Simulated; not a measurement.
# C3HSe at 2 levels of theory: results, times and hardware

C3HSe (SMILES [CH-]=C=C=[Se]) has 5 atoms, and is taken here with a charge of −1 and with spin multiplicity 3, which need not be its ground state. A run at the CCSD(T)/def2-SVPD level (109 basis functions) needed 32 s, on 2 threads of an Arm Neoverse V2. Every run below took under a minute.

Neighbour distances: C–Se 1.79 Å, C–C 1.30 to 1.31 Å, C–H 1.09 Å. Single points, run with an electronic-structure code. Settings: unrestricted. Each run used 2 threads of an Arm Neoverse V2.
- MP2 (def2-TZVPPD, 185 functions; 12 frozen orbitals): 3.9 s; energy −2514.65620 hartree, correlation energy −0.66246 hartree
- CCSD(T) (def2-SVPD, 109 functions; 12 frozen orbitals): 32 s; energy −2514.21158 hartree, correlation energy −0.63823 hartree

No ratio is drawn from the two times, since the runs differ in settings. ⟨S²⟩ of the unrestricted determinant reaches 2.37, against 2.00 for a pure spin state.

The CCSD(T)/def2-SVPD run was launched with `dft run input.yaml --threads 2 --pin off --max-ram 4350MiB --events-out events.jsonl --progress --plain --runs-dir runs`.

Each time is the wall time of a single run on a shared host, where other jobs can slow it. The program was a development build of December 2026, and later builds may differ in speed. Unless noted, its times include a search for a lower state from other starts. Results belong to these settings; their convergence is not shown here.
